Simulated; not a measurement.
# How long does CCSD(T) take for GaSi2H2OF?

GaSi2H2OF has 7 atoms, and is taken here as neutral and with spin multiplicity 1. A run at the CCSD(T)/def2-SVP level (106 basis functions) needed 5.1 s, on 2 threads of an Intel Xeon 6975P-C (Granite Rapids). Every run below took under ten seconds.

Neighbour distances include: Ga–O 1.90 Å, Si–Si 2.49 Å, Si–F 1.70 Å, Si–O 1.64 Å. Single points, run with an electronic-structure code. Each run used 2 threads of an Intel Xeon 6975P-C (Granite Rapids).

| Method | Basis | Energy (hartree) | Correlation energy (hartree) | HOMO–LUMO gap (eV) | Dipole (D) | Wall time | Notes |
| --- | --- | --- | --- | --- | --- | --- | --- |
| PBE0 | def2-TZVPD (238 functions) | −2679.62554 | – | 3.54 | 0.38 | 8.1 s | also forces |
| MP2 | def2-TZVPP (222 functions) | −2677.67895 | −0.90423 | – | – | 5.7 s | 21 frozen orbitals |
| CCSD(T) | def2-SVP (106 functions) | −2676.87893 | −0.78506 | – | – | 5.1 s | 21 frozen orbitals |

No ratio to PBE0/def2-TZVPD is drawn for MP2/def2-TZVPP or CCSD(T)/def2-SVP, since the runs differ in settings.

Another geometry was used too. Neighbour distances include: Ga–O 1.93 Å, Si–Si 2.33 Å, Si–F 1.77 Å, Si–O 1.58 Å. Single point, computed with an electronic-structure code. Settings: def2-SVP (106 functions); no search from other starts. r²SCAN-D4 took 1.1 s on 2 threads of an Intel Xeon 6975P-C (Granite Rapids). Result: energy −2679.46411 hartree, HOMO–LUMO gap 1.97 eV.

The CCSD(T)/def2-SVP run was launched with `dft run input.yaml --threads 2 --pin off --max-ram 4350MiB --events-out events.jsonl --progress --plain --runs-dir runs`.

Each time is the wall time of a single run on a host shared with other jobs, which makes it rough. The times of the program are those of a development build of December 2026. Unless noted, its times include a search for a lower state from other starts. The results hold for the settings shown, and need not be converged.
